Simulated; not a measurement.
How long does r²SCAN take for CH3FO?

CH3FO (SMILES [OH2+][CH-]F) has 6 atoms, and is taken here as neutral and with spin multiplicity 1. A run at the r²SCAN-D4/def2-SVP level (57 basis functions) needed 0.70 s, on 2 threads of an Arm Neoverse V1. Every run below took under ten seconds.

Neighbour distances: C–F 1.41 Å, C–O 1.63 Å, O–H 0.97 to 0.98 Å, C–H 1.11 Å. Single points, run with an electronic-structure code. Each run used 2 threads of an Arm Neoverse V1.

Method     Basis                    Energy (hartree)  Wall time  Notes
r²SCAN-D4  def2-SVP (57 functions)  −214.55239        0.70 s     no search from other starts
HF         STO-3G (18 functions)    −210.85807        0.06 s

No cost ratio is given, since the runs differ in settings.

The r²SCAN-D4/def2-SVP run was launched with:
    dft run input.yaml --threads 2 --pin off --max-ram 4350MiB --events-out events.jsonl --progress --plain --runs-dir runs

Each time is the wall time of a single run on a shared host, where other jobs can slow it. The times of the program are those of a development build of December 2026. Unless noted, its times include a search for a lower state from other starts. The results hold for the settings shown, and need not be converged.
